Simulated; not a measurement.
# The cost of calculations on LiMgNH2

LiMgNH2 (SMILES [Li][Mg][NH2]) has 5 atoms, and is taken here as neutral and with spin multiplicity 1. A run at the CCSD(T)/def2-TZVPP level (110 basis functions) took 30 s, on 1 thread of an AMD EPYC (Zen 3). Every run below took under a minute.

Neighbour distances: Mg–N 1.92 Å, Li–Mg 2.74 Å, N–H 1.02 Å. Single points, run with an electronic-structure code. Each run used 1 thread of an AMD EPYC (Zen 3).
- PBE0 (def2-TZVPD, 107 functions; also forces): 5.4 s; energy −263.39093 hartree, HOMO–LUMO gap 3.39 eV, dipole 5.57 D
- CCSD(T) (def2-TZVPP, 110 functions; 2 frozen orbitals): 30 s; energy −263.19947 hartree, correlation energy −0.49712 hartree

No cost ratio is given, since the runs differ in settings.

Another geometry was used too. Neighbour distances: Mg–N 1.90 Å, Li–Mg 2.52 Å, N–H 1.02 Å. Single point, run with an electronic-structure code. Settings: def2-SVP (51 functions); no search from other starts. r²SCAN-D4 took 0.70 s on 1 thread of an Intel Xeon 6975P-C (Granite Rapids). Result: energy −263.36326 hartree, HOMO–LUMO gap 2.90 eV.

The CCSD(T)/def2-TZVPP run was launched with `dft run input.yaml --threads 1 --pin off --max-ram 2610MiB --events-out events.jsonl --progress --plain --runs-dir runs`.

Times are wall-clock times, each measured once on a host shared with other jobs, which makes it rough. The times of the program are those of a development build of December 2026. Unless noted, its times include a search for a lower state from other starts. The results hold for the settings shown, and need not be converged.
